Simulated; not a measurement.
The cost of calculations on Zn33Se31

The system is a supercell of composition Zn33Se31 with a charge of −2 per cell. A run at the HSE06 level (64 atoms, 1×1×1 shifted k mesh) finished in 42 s, on one NVIDIA GB200 GPU and 8 threads of an Arm Neoverse V2. Every run below took under a minute.

Cell: 64 atoms, edges of 11.267 Å, angles of 90°, 22.35 Å³ per atom. Single point with forces, populations and analysis of states, run with an electronic-structure code. Settings: plane waves to 420 eV with PAW; a 1×1×1 shifted k mesh; no spin polarisation; symmetry off. HSE06 took 42 s on one NVIDIA GB200 GPU and 8 threads of an Arm Neoverse V2. Result: gap 1.90 eV, largest force 0.174 eV/Å.

Starting cell: 64 atoms, edges of 11.267 Å, angles of 90°, 22.35 Å³ per atom. Its atoms' positions may differ from those above. Relaxation of the atoms, run with an electronic-structure code. Further output: populations. Settings: plane waves to 420 eV with PAW; a 1×1×1 shifted k mesh; no spin polarisation; symmetry off. PBEsol took 15 s on one NVIDIA GB200 GPU and 8 threads of an Arm Neoverse V2. Result: gap 1.14 eV.

The HSE06 run was launched with:
    dft run in.yaml --threads 8 --pin off --max-ram 118750MiB --runs-dir r --events-out ev --progress --plain --backend cuda --devices 0, --max-vram 170GiB

Each time is the wall time of a single run on a host shared with other jobs, which makes it rough. Other jobs may have used the GPU too. The program was a development build of December 2026, and later builds may differ in speed. Gaps lie between the cell's highest filled and lowest empty level on the k mesh. Results belong to these settings; their convergence is not shown here.
